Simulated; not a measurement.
# How long does CCSDT(Q) take for Ga2NH?

Ga2NH has 4 atoms, and is taken here with a charge of +1 and with spin multiplicity 2. A run at the CCSDT(Q)/cc-pVDZ level (73 basis functions) needed 1.9 min, on 1 thread of an Arm Neoverse V1. Every run below took under five minutes.

Neighbour distances: Ga–N 1.68 to 1.84 Å, Ga–H 1.53 Å. Single points, computed with an electronic-structure code. Settings: cc-pVDZ (73 functions). Each run used 1 thread of an Arm Neoverse V1.

| Method | Energy (hartree) | Correlation energy (hartree) | Wall time | Notes |
| --- | --- | --- | --- | --- |
| PBE | −3904.03132 | – | 13 s | unrestricted |
| r²SCAN | −3904.61727 | – | 26 s | unrestricted; also forces |
| HF | −3901.18039 | – | 13 s | unrestricted |
| B3LYP | −3904.77296 | – | 19 s | unrestricted |
| BHLYP | −3904.59110 | – | 6.5 s | unrestricted |
| HSE06 | −3904.10043 | – | 14 s | unrestricted |
| B2PLYP | −3903.79966 | – | 11 s | 29 frozen orbitals; unrestricted |
| RPA@PBE | −3901.54499 | −0.42605 | 18 s | 29 frozen orbitals; unrestricted |
| MRCISD+Q(9,9) | −3901.45157 | – | 41 s | frozen core; restricted open-shell |
| BCCD | −3901.43839 | −0.26168 | 53 s | 29 frozen orbitals; unrestricted |
| CCSD(T) | −3901.45275 | −0.27604 | 58 s | 29 frozen orbitals; unrestricted; also forces |
| CCSDT(Q) | −3901.45530 | −0.27858 | 1.9 min | 29 frozen orbitals; unrestricted |

No ratio to PBE is drawn for the higher levels, because of different settings or searches for a lower state. Some correlated runs don't start from the lowest Hartree–Fock determinant. CCSDT(Q) lies 2.55 millihartree below CCSD(T).

The CCSDT(Q) run was launched with `dft run in.yaml --threads 1 --pin off --events-out ev --progress --plain --max-ram 2393MiB`.

Times are wall-clock times, each measured once on a host shared with other jobs, which makes it rough. The program was a development build of December 2026, and later builds may differ in speed. Unless noted, its times include a search for a lower state from other starts. The results hold for the settings shown, and need not be converged.
